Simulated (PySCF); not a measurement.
# What ωB97X-D and PBE0 cost for C8H8P2

C8H8P2 (SMILES C#Cc1pcc(C)c(C)p1) has 18 atoms, and is taken here as neutral and with spin multiplicity 1. An NMR calculation at the PBE0/pcSseg-1 level (224 basis functions) needed 39 s in PySCF, on 1 thread of an Arm Neoverse V2. Every run below took under a minute.

Neighbour distances: C–P 1.73 to 1.75 Å, C–C 1.22 to 1.51 Å, C–H 1.07 to 1.10 Å. NMR calculations, computed with PySCF 2.14.0 (with in-house routines). Settings: pcSseg-1 (224 functions); density fitting. Each one ran with 1 thread of an Arm Neoverse V2.
- PBE0 (continuum solvent, tetrahydrofuran): 39 s; mean C shielding 68.0 ppm, mean H shielding 27.40 ppm, HOMO–LUMO gap 4.71 eV
- ωB97X-D: 54 s; mean C shielding 67.8 ppm, mean H shielding 27.75 ppm, HOMO–LUMO gap 7.92 eV

No ratio is drawn from the two times, since the runs differ in settings.

Times are wall-clock times, each measured once on a shared host, where other jobs can slow it. Results belong to these settings; their convergence is not shown here.
